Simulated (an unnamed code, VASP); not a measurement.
# K2SrH4: results and run times by method

The system is a crystal of composition K2SrH4. A relaxation of cell and atoms at the r²SCAN+rVV10 level (7 atoms, 6×6×6 k mesh) needed 29 min in VASP, with 1 MPI rank on an Intel Xeon.

Starting cell: 7 atoms, space group I-42m, edges of 5.463 Å, angles of 108.1°, 108.1° and 112.2°, 17.90 Å³ per atom. Relaxation of cell and atoms, computed with VASP 6.6.1. Settings: plane waves to 550 eV with PAW (H, K_sv, Sr_sv); a 6×6×6 k mesh; no spin polarisation. r²SCAN+rVV10 took 29 min with 1 MPI rank on an Intel Xeon. Result: relaxed volume 18.19 Å³/atom, gap 2.29 eV.

The time of r²SCAN+rVV10 includes a first relaxation with PBE, which took 13 min.

Starting cell: 7 atoms, space group I-42m, edges of 6.257 Å, angles of 126.7°, 126.7° and 78.8°, 21.78 Å³ per atom. Relaxation of cell and atoms, run with the unnamed code. Settings: plane waves to 420 eV with PAW; a 6×6×6 k mesh; no spin polarisation. PBEsol result: relaxed volume 17.90 Å³/atom, gap 1.87 eV.

Each step of the r²SCAN+rVV10 run was launched with `mpirun -np 1 vasp_std > vasp.out`.

Each time is the wall time of a single run on a shared host, where other jobs can slow it. The unnamed code was a development build of December 2026. Gaps are read on the k mesh, which can miss the band edges. Results belong to these settings; their convergence is not shown here.
